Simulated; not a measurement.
# What LDA and CCSD(T) cost for MoNH2SOF

MoNH2SOF (SMILES [NH2][Mo](=[O])([F])=[S]) has 7 atoms, and is taken here as neutral and with spin multiplicity 1. A run at the CCSD(T)/def2-TZVPP level (219 basis functions) took 3.5 min, on 4 threads of an Arm Neoverse V1. Every run below took under five minutes.

Neighbour distances include: Mo–S 2.11 Å, Mo–F 1.85 Å, Mo–O 1.67 Å, Mo–N 1.91 Å. Single points, computed with an electronic-structure code. Settings: core potential. Each run used 4 threads of an Arm Neoverse V1.

| Method | Basis | Energy (hartree) | Correlation energy (hartree) | HOMO–LUMO gap (eV) | Dipole (D) | Wall time | Notes |
| --- | --- | --- | --- | --- | --- | --- | --- |
| LDA | def2-TZVPP (219 functions) | −694.65805 | – | 2.96 | – | 1.6 s |  |
| revPBE-D4 | def2-TZVPP (219 functions) | −697.67963 | – | 2.98 | – | 2.1 s |  |
| B97M-V | def2-TZVPP (219 functions) | −697.56699 | – | 3.39 | – | 10 s |  |
| r²SCAN-D4 | def2-TZVPP (219 functions) | −697.64982 | – | 3.27 | 3.71 | 6.0 s | also forces |
| CAM-B3LYP-D4 | def2-TZVPP (219 functions) | −697.61015 | – | 7.21 | – | 4.2 s |  |
| HSE06-D4 | def2-TZVPP (219 functions) | −697.31679 | – | 4.11 | – | 3.9 s |  |
| PBE0-D4 | def2-TZVPP (219 functions) | −697.33425 | – | 4.89 | – | 3.7 s |  |
| B2PLYP | def2-TZVPP (219 functions) | −697.38711 | – | – | – | 7.0 s | 8 frozen orbitals |
| MP2 | def2-QZVPP (382 functions) | −696.82991 | −1.62257 | – | – | 25 s | 8 frozen orbitals |
| RPA@PBE | def2-TZVPP (219 functions) | −697.22654 | −2.13420 | – | – | 6.0 s | 8 frozen orbitals |
| CCSD(T) | def2-TZVPP (219 functions) | −696.69587 | −1.51555 | – | – | 3.5 min | 8 frozen orbitals |

At the same numerical settings on the same kind of machine, B2PLYP/def2-TZVPP took about 4.4 times as long as LDA/def2-TZVPP, RPA@PBE/def2-TZVPP about 3.8 times and CCSD(T)/def2-TZVPP about 130 times. No ratio to LDA/def2-TZVPP is drawn for r²SCAN-D4/def2-TZVPP or MP2/def2-QZVPP, since the runs differ in settings.

The CCSD(T)/def2-TZVPP run was launched with `dft run in.yaml --threads 4 --pin off --events-out ev --progress --plain --max-ram 10444MiB`.

Times are wall-clock times, each measured once on a host shared with other jobs, which makes it rough. The times of the program are those of a development build of December 2026. Unless noted, its times include a search for a lower state from other starts. The results hold for the settings shown, and need not be converged.
